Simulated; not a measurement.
# The cost of calculations on C5H8O2

C5H8O2 (SMILES CC1CC(C=O)O1) has 15 atoms, and is taken here as neutral and with spin multiplicity 1. A run at the CCSD(T)/def2-SVP level (138 basis functions) needed 1.8 min, on 2 threads of an Intel Xeon at 2.5 GHz (Skylake/Cascade Lake). Every run below took under five minutes.

Neighbour distances: C–O 1.21 to 1.46 Å, C–C 1.51 to 1.54 Å, C–H 1.10 to 1.13 Å. Single points, run with an electronic-structure code. Each one ran with 2 threads of an Intel Xeon at 2.5 GHz (Skylake/Cascade Lake).

| Method | Basis | Energy (hartree) | Correlation energy (hartree) | Wall time | Notes |
| --- | --- | --- | --- | --- | --- |
| MP2 | def2-TZVPP (329 functions) | −345.10100 | −1.29096 | 50 s | 7 frozen orbitals |
| CCSD(T) | def2-SVP (138 functions) | −344.54995 | −1.13648 | 1.8 min | 7 frozen orbitals |

No cost ratio is given, since the runs differ in settings.

Another geometry was used too. Neighbour distances: C–O 1.20 to 1.44 Å, C–C 1.51 to 1.54 Å, C–H 1.09 to 1.11 Å. Single point, run with an electronic-structure code. Settings: def2-SVP (138 functions); no search from other starts. r²SCAN-D4 took 9.4 s on 2 threads of an Intel Xeon at 2.5 GHz (Skylake/Cascade Lake). Result: energy −345.29162 hartree, HOMO–LUMO gap 4.01 eV.

The CCSD(T)/def2-SVP run was launched with `dft run input.yaml --threads 2 --pin off --max-ram 5220MiB --events-out events.jsonl --progress --plain --runs-dir runs`.

Times are wall-clock times, each measured once on a host shared with other jobs, which makes it rough. The program was a development build of December 2026, and later builds may differ in speed. Unless noted, its times include a search for a lower state from other starts. Results belong to these settings; their convergence is not shown here.
